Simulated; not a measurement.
# C2H5AlLi: results and run times by method

C2H5AlLi has 9 atoms, and is taken here as neutral and with spin multiplicity 2. A run at the CCSD(T)/def2-SVP level (80 basis functions) finished in 9.6 s, on 2 threads of an Intel Xeon at 2.7 GHz. Every run below took under ten seconds.

Neighbour distances include: Al–C 1.99 Å, Li–Al 2.53 Å, C–C 1.38 Å, Li–C 2.14 to 2.16 Å. Single points, computed with an electronic-structure code. Settings: unrestricted. Hardware for each run: 2 threads of an Intel Xeon at 2.7 GHz.

| Method | Basis | Energy (hartree) | Correlation energy (hartree) | Dipole (D) | Wall time | Notes |
| --- | --- | --- | --- | --- | --- | --- |
| PBE0 | def2-TZVPD (179 functions) | −328.92342 | – | 4.86 | 6.6 s | also forces |
| MP2 | def2-TZVPP (193 functions) | −328.45414 | −0.44770 | – | 6.6 s | 7 frozen orbitals |
| CCSD(T) | def2-SVP (80 functions) | −328.23253 | −0.40339 | – | 9.6 s | 7 frozen orbitals |

No ratio to PBE0/def2-TZVPD is drawn for MP2/def2-TZVPP or CCSD(T)/def2-SVP, since the runs differ in settings.

The CCSD(T)/def2-SVP run was launched with `dft run input.yaml --threads 2 --pin off --max-ram 4350MiB --events-out events.jsonl --progress --plain --runs-dir runs`.

Times are wall-clock times, each measured once on a shared host, where other jobs can slow it. The program was a development build of December 2026, and later builds may differ in speed. Unless noted, its times include a search for a lower state from other starts. Results belong to these settings; their convergence is not shown here.
